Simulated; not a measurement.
# What HF and r²SCAN cost for C4H6F2OS

C4H6F2OS (SMILES C=C(OC(F)F)SC) has 14 atoms, and is taken here as neutral and with spin multiplicity 1. A run at the r²SCAN-D4/def2-SVP level (146 basis functions) finished in 1.9 s, on 4 threads of an Arm Neoverse V2. Every run below took under ten seconds.

Neighbour distances include: C–S 1.76 to 1.82 Å, C–F 1.34 to 1.35 Å, C–O 1.35 to 1.38 Å, C–C 1.33 Å. Single points, computed with an electronic-structure code. Hardware for each run: 4 threads of an Arm Neoverse V2.
- r²SCAN-D4 (def2-SVP, 146 functions; no search from other starts): 1.9 s; energy −828.41817 hartree
- HF (STO-3G, 50 functions): 0.18 s; energy −816.17787 hartree

No cost ratio is given, since the runs differ in settings.

The r²SCAN-D4/def2-SVP run was launched with `dft run input.yaml --threads 4 --pin off --max-ram 7830MiB --events-out events.jsonl --progress --plain --runs-dir runs`.

Times are wall-clock times, each measured once on a host shared with other jobs, which makes it rough. The times of the program are those of a development build of December 2026. Unless noted, its times include a search for a lower state from other starts. Results belong to these settings; their convergence is not shown here.
